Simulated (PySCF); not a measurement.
# Timings for C11H12: CAM-B3LYP and PBE0

C11H12 (SMILES C=C1CC1(C)c1ccccc1) has 23 atoms, and is taken here as neutral and with spin multiplicity 1. An NMR calculation at the PBE0/pcSseg-1 level (247 basis functions) needed 2.5 min in PySCF, on 1 thread of an Intel Xeon at 2.5 GHz. Every run below took under five minutes.

Neighbour distances: C–C 1.32 to 1.54 Å, C–H 1.09 to 1.10 Å. NMR calculations, computed with PySCF 2.14.0 (with in-house routines). Settings: pcSseg-1 (247 functions); density fitting.

| Method | Mean C shielding (ppm) | Mean H shielding (ppm) | HOMO–LUMO gap (eV) | Wall time | Hardware | Notes |
| --- | --- | --- | --- | --- | --- | --- |
| CAM-B3LYP | 75.8 | 26.74 | 8.82 | 32 s | 2 threads, Intel Xeon 6975P-C (Granite Rapids) |  |
| PBE0 | 79.9 | 26.57 | 6.52 | 2.5 min | 1 thread, Intel Xeon at 2.5 GHz | continuum solvent, cyclohexane |

No cost ratio is given, since the runs differ in hardware and settings.

Each time is the wall time of a single run on a shared host, where other jobs can slow it. Results belong to these settings; their convergence is not shown here.
